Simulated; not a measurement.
# CH3Si2: results and run times by method

CH3Si2 has 6 atoms, and is taken here with a charge of −1 and with spin multiplicity 1. A run at the CCSD(T)/def2-TZVPPD level (184 basis functions) needed 28 s, on 2 threads of an Arm Neoverse V2. Every run below took under a minute.

Neighbour distances: Si–Si 2.07 Å, Si–C 1.92 Å, C–H 1.09 Å. Single points, run with an electronic-structure code. Settings: def2-TZVPPD (184 functions). Each one ran with 2 threads of an Arm Neoverse V2.

| Method | Energy (hartree) | Correlation energy (hartree) | HOMO–LUMO gap (eV) | Wall time | Notes |
| --- | --- | --- | --- | --- | --- |
| PBE-D4 | −618.54098 | – | – | 1.9 s |  |
| r²SCAN-D4 | −618.80356 | – | – | 4.1 s |  |
| B3LYP-D4 | −618.93041 | – | – | 2.9 s |  |
| PBE0-D4 | −618.59101 | – | 3.33 | 2.6 s |  |
| ωB97M-V | −618.80956 | – | – | 9.5 s |  |
| CCSD(T) | −617.90021 | −0.48071 | – | 28 s | 11 frozen orbitals |

On like hardware and at like settings, r²SCAN-D4 took about 2.2 times as long as PBE-D4, ωB97M-V about 5.1 times and CCSD(T) about 15 times.

The CCSD(T) run was launched with `dft run in.yaml --threads 2 --pin off --events-out ev --progress --plain --max-ram 4352MiB`.

Each time is the wall time of a single run on a shared host, where other jobs can slow it. The times of the program are those of a development build of December 2026. Unless noted, its times include a search for a lower state from other starts. The results hold for the settings shown, and need not be converged.
